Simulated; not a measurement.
# AlBH3I: results and run times by method

AlBH3I has 6 atoms, and is taken here as neutral and with spin multiplicity 1. A run at the CCSD(T)/def2-TZVPP level (165 basis functions) took 44 s, on 2 threads of an Arm Neoverse V2. Every run below took under a minute.

Neighbour distances: Al–I 2.48 Å, Al–B 2.09 Å, B–H 1.21 Å. Single points, computed with an electronic-structure code. Settings: def2-TZVPP (165 functions); core potential. Each one ran with 2 threads of an Arm Neoverse V2.
- PBE-D4: 1.9 s; energy −566.63872 hartree
- r²SCAN-D4: 4.0 s; energy −566.89773 hartree
- B3LYP-D4: 2.9 s; energy −566.96267 hartree
- PBE0-D4: 2.6 s; energy −566.69266 hartree, HOMO–LUMO gap 5.53 eV
- ωB97M-V: 9.0 s; energy −566.77132 hartree
- CCSD(T) (10 frozen orbitals): 44 s; energy −565.74413 hartree, correlation energy −0.70807 hartree

On like hardware and at like settings, r²SCAN-D4 took about 2.1 times as long as PBE-D4, ωB97M-V about 4.7 times and CCSD(T) about 23 times.

The CCSD(T) run was launched with `dft run in.yaml --threads 2 --pin off --events-out ev --progress --plain --max-ram 4352MiB`.

Times are wall-clock times, each measured once on a host shared with other jobs, which makes it rough. The program was a development build of December 2026, and later builds may differ in speed. Unless noted, its times include a search for a lower state from other starts. The results hold for the settings shown, and need not be converged.
